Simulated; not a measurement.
# Timings for CH5FGaGe: r²SCAN, CCSD(T) and more

CH5FGaGe has 9 atoms, and is taken here with a charge of +1 and with spin multiplicity 1. A run at the CCSD(T)/def2-SVP level (117 basis functions) took 18 s, on 2 threads of an AMD EPYC 7R43 (Zen 3). Every run below took under a minute.

Neighbour distances include: Ge–F 1.91 Å, Ga–F 2.03 Å, Ge–C 1.93 Å, Ge–H 1.53 Å. Single points, run with an electronic-structure code. Hardware for each run: 2 threads of an AMD EPYC 7R43 (Zen 3).
- PBE0 (def2-TZVPD, 230 functions; also forces): 12 s; energy −4142.03288 hartree, HOMO–LUMO gap 7.24 eV
- MP2 (def2-TZVPP, 228 functions; 20 frozen orbitals): 8.7 s; energy −4139.61749 hartree, correlation energy −0.86744 hartree
- CCSD(T) (def2-SVP, 117 functions; 20 frozen orbitals): 18 s; energy −4138.84967 hartree, correlation energy −0.78101 hartree

No ratio to PBE0/def2-TZVPD is drawn for MP2/def2-TZVPP or CCSD(T)/def2-SVP, since the runs differ in settings.

Another geometry was used too. Neighbour distances include: Ge–F 2.08 Å, Ga–F 2.15 Å, Ge–C 1.96 Å, Ge–H 1.51 Å. Single point, run with an electronic-structure code. Settings: def2-SVP (117 functions); no search from other starts. r²SCAN-D4 took 3.6 s on 2 threads of an AMD EPYC 7R43 (Zen 3). Result: energy −4141.92075 hartree, HOMO–LUMO gap 5.96 eV.

The CCSD(T)/def2-SVP run was launched with `dft run input.yaml --threads 2 --pin off --max-ram 4350MiB --events-out events.jsonl --progress --plain --runs-dir runs`.

Each time is the wall time of a single run on a host shared with other jobs, which makes it rough. The times of the program are those of a development build of December 2026. Unless noted, its times include a search for a lower state from other starts. Results belong to these settings; their convergence is not shown here.
